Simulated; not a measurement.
# C3H8GaGeN: results and run times by method

C3H8GaGeN has 14 atoms, and is taken here as neutral and with spin multiplicity 1. A run at the r²SCAN-D4/def2-SVP level (160 basis functions) finished in 7.5 s, on 2 threads of an Intel Xeon at 2.5 GHz (Skylake/Cascade Lake).

Neighbour distances include: Ga–Ge 2.72 Å, Ga–C 2.02 to 2.07 Å, C–N 1.15 Å, C–C 1.43 Å. Single points, computed with an electronic-structure code. Each one ran with 2 threads of an Intel Xeon at 2.5 GHz (Skylake/Cascade Lake).
- r²SCAN-D4 (def2-SVP, 160 functions; no search from other starts): 7.5 s; energy −4174.95191 hartree, HOMO–LUMO gap 4.13 eV
- HF (STO-3G, 64 functions): 1.8 s; energy −4123.13870 hartree

No cost ratio is given, since the runs differ in settings.

The r²SCAN-D4/def2-SVP run was launched with `dft run input.yaml --threads 2 --pin off --max-ram 5220MiB --events-out events.jsonl --progress --plain --runs-dir runs`.

Times are wall-clock times, each measured once on a host shared with other jobs, which makes it rough. The program was a development build of December 2026, and later builds may differ in speed. Unless noted, its times include a search for a lower state from other starts. The results hold for the settings shown, and need not be converged.
